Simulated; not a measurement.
# C3H2F: results and run times by method

C3H2F (SMILES [C]#CCF) has 6 atoms, and is taken here as neutral and with spin multiplicity 2. A run at the CCSD(T)/def2-TZVPP level (152 basis functions) needed 1.7 min, on 2 threads of an Arm Neoverse V2. Every run below took under five minutes.

Neighbour distances: C–F 1.38 Å, C–C 1.20 to 1.46 Å, C–H 1.09 Å. Single points, run with an electronic-structure code. Settings: def2-TZVPP (152 functions); unrestricted. Each one ran with 2 threads of an Arm Neoverse V2.

| Method | Energy (hartree) | Correlation energy (hartree) | Wall time | Notes |
| --- | --- | --- | --- | --- |
| PBE-D4 | −215.00310 | – | 6.5 s |  |
| r²SCAN-D4 | −215.13726 | – | 9.0 s |  |
| B3LYP-D4 | −215.25443 | – | 7.5 s |  |
| PBE0-D4 | −215.00914 | – | 5.5 s |  |
| ωB97M-V | −215.17348 | – | 28 s |  |
| CCSD(T) | −214.84245 | −0.71722 | 1.7 min | 4 frozen orbitals |

No ratio to PBE-D4 is drawn for the higher levels, because of different settings or searches for a lower state. ⟨S²⟩ of the unrestricted determinant reaches 1.10, against 0.75 for a pure spin state.

The CCSD(T) run was launched with `dft run in.yaml --threads 2 --pin off --events-out ev --progress --plain --max-ram 4352MiB`.

Times are wall-clock times, each measured once on a shared host, where other jobs can slow it. The times of the program are those of a development build of December 2026. Unless noted, its times include a search for a lower state from other starts. Results belong to these settings; their convergence is not shown here.
